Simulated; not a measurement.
# The cost of calculations on AlSnSi2H6

AlSnSi2H6 has 10 atoms, and is taken here with a charge of +1 and with spin multiplicity 1. A run at the r²SCAN-D4/def2-SVP level (110 basis functions) needed 1.7 s, on 2 threads of an Intel Xeon 6975P-C (Granite Rapids). Every run below took under ten seconds.

Neighbour distances include: Al–Sn 2.92 Å, Si–Si 2.30 Å, Al–Si 2.49 to 2.57 Å, Sn–H 2.03 Å. Single points, computed with an electronic-structure code. Each one ran with 2 threads of an Intel Xeon 6975P-C (Granite Rapids).

| Method | Basis | Energy (hartree) | HOMO–LUMO gap (eV) | Wall time | Notes |
| --- | --- | --- | --- | --- | --- |
| r²SCAN-D4 | def2-SVP (110 functions) | −1038.60083 | 0.99 | 1.7 s | no search from other starts; core potential |
| HF | STO-3G (60 functions) | −6776.47660 | – | 1.2 s |  |

No cost ratio is given, since the runs differ in settings.

The r²SCAN-D4/def2-SVP run was launched with `dft run input.yaml --threads 2 --pin off --max-ram 4350MiB --events-out events.jsonl --progress --plain --runs-dir runs`.

Each time is the wall time of a single run on a host shared with other jobs, which makes it rough. The program was a development build of December 2026, and later builds may differ in speed. Unless noted, its times include a search for a lower state from other starts. The results hold for the settings shown, and need not be converged.
